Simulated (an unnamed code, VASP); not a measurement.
# How long does r²SCAN take for TiFe3?

The system is a crystal of composition TiFe3. A run at the r²SCAN level (4 atoms, 6×6×6 k mesh) finished in 20 min in VASP, with 1 MPI rank on an Intel Xeon Platinum 8488C (Sapphire Rapids).

Starting cell: 4 atoms, space group I4/mmm, edges of 5.312 Å, angles of 135.7°, 135.7° and 64.5°, 18.04 Å³ per atom. Relaxation of cell and atoms, computed with the unnamed code. Further output: populations. Settings: plane waves to 420 eV with PAW; an 8×8×8 k mesh; spin-polarised; PBE. Result: relaxed volume 12.60 Å³/atom, no gap, net moment 5.98 μB.

Another cell: 4 atoms, space group I4/mmm, edges of 5.278 Å, angles of 135.6°, 135.6° and 64.5°, 17.72 Å³ per atom. Single point with forces, stress and populations, run with VASP 6.6.1. Settings: plane waves to 660 eV with PAW (Fe, Ti_sv); a 6×6×6 k mesh; spin-polarised. r²SCAN took 20 min with 1 MPI rank on an Intel Xeon Platinum 8488C (Sapphire Rapids). Result: no gap, pressure −22.8 GPa, net moment 7.09 μB.

The time of r²SCAN includes a first step with PBE, which took 4.5 min. A busy host probably lengthened the run of r²SCAN.

Each step of the r²SCAN run was launched with `mpirun -np 1 vasp_std > vasp.out`.

Times are wall-clock times, each measured once on a shared host, where other jobs can slow it. The unnamed code was a development build of December 2026. The results hold for the settings shown, and need not be converged.
